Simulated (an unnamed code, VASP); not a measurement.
How long does B3LYP take for TiTe?

The system is a crystal of composition TiTe. A run at the B3LYP level (2 atoms, 4×4×4 k mesh) finished in 14 s in the unnamed code, on 2 threads of an Arm Neoverse V2.

Cell: 2 atoms, space group P-6m2, edges of 4.035, 4.035 and 3.938 Å, angles of 90°, 90° and 120°, 27.76 Å³ per atom. Single points with forces and stress, run with the unnamed code. Settings: plane waves to 420 eV with PAW; no spin polarisation.

Method  k mesh  Gap (eV)  Pressure (GPa)  Wall time  Hardware                                            Notes
PBE     8×8×7   none      −13.0           2.2 s      1 thread, Intel Xeon at 2.3 GHz
HF      4×4×4   5.96      5.0             32 s       1 × NVIDIA H100 + 2 threads, AMD EPYC 7R13 (Zen 3)
B3LYP   4×4×4   none      −11.8           14 s       2 threads, Arm Neoverse V2
HSE06   4×4×4   none      −15.4           99 s       2 threads, Arm Neoverse V2                          also bands on a path
PBE0    4×4×4   none      −15.6           19 s       1 × NVIDIA H100 + 2 threads, AMD EPYC 7R13 (Zen 3)

No ratio to PBE is drawn for B3LYP, HSE06 or PBE0, since the runs differ in hardware and settings.

The cell is the same as above. Single points with forces and stress, run with VASP 6.6.1. Settings: no spin polarisation.

Method    Basis                    k mesh  Gap (eV)  Pressure (GPa)  Notes
PBE       PAW (Te, Ti_sv), 520 eV  8×8×7   none      −13.0           also fields on a grid
r²SCAN50  PAW (Te, Ti_sv), 440 eV  4×4×4   2.82      −7.5

The starting cell is the same as above. Relaxation of cell and atoms, computed with the unnamed code. Further output: fields on a grid. Settings: plane waves to 420 eV with PAW; a 4×4×4 k mesh; no spin polarisation. PBE0 took 70 s on one NVIDIA H100 GPU and 2 threads of an AMD EPYC 7R13 (Zen 3). Result: relaxed volume 20.68 Å³/atom, no gap.

The B3LYP run was launched with:
    dft run input.yaml --threads 2 --pin off --max-ram 5632MiB --backend cpu --events-out ev --progress --plain --runs-dir out

Times are wall-clock times, each measured once on a host shared with other jobs, which makes it rough. Other jobs may have used the GPU too. The unnamed code was a development build of December 2026, and later builds may differ in speed. Gaps are read on the k mesh, which can miss the band edges. The 4×4×4 mesh is coarse, and a denser one would cost more. The results hold for the settings shown, and need not be converged.
